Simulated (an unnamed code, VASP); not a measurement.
# The cost of calculations on MgCrF6

The system is a slab of composition MgCrF6. A run at the r²SCAN level (8 atoms, 4×4×1 shifted k mesh) needed 2.8 min in the unnamed code, on 1 thread of an Intel Xeon 6975P-C (Granite Rapids).

Cell: 8 atoms, edges of 5.243, 5.243 and 17.040 Å, angles of 90°, 90° and 120°. Single point with forces, stress, populations and fields on a grid, computed with VASP 6.6.1. Settings: plane waves to 520 eV with PAW (Cr_pv, F, Mg); a 6×6×1 k mesh; spin-polarised; PBE+U (U = 3.57 eV on Cr). Result: gap 1.76 eV, largest force 0.076 eV/Å, net moment 2.00 μB.

Another structure of this composition: 8 atoms, edges of 5.192, 5.395 and 12.966 Å, angles of 90°, 90° and 119°. Single point with forces and stress, run with the unnamed code. Settings: plane waves to 500 eV with PAW; a 4×4×1 shifted k mesh; spin-polarised. r²SCAN took 2.8 min on 1 thread of an Intel Xeon 6975P-C (Granite Rapids). Result: largest force 8.675 eV/Å, net moment 2.00 μB.

The forces show that the atoms are well away from equilibrium.

The r²SCAN run was launched with `dft run input.yaml --threads 1 --pin off --max-ram 2560MiB --backend cpu --events-out ev --progress --plain --runs-dir out`.

Times are wall-clock times, each measured once on a shared host, where other jobs can slow it. The unnamed code was a development build of December 2026, and later builds may differ in speed. With spin, its times can include a search for a lower state. Gaps lie between the cell's highest filled and lowest empty level on the k mesh. Results belong to these settings; their convergence is not shown here.
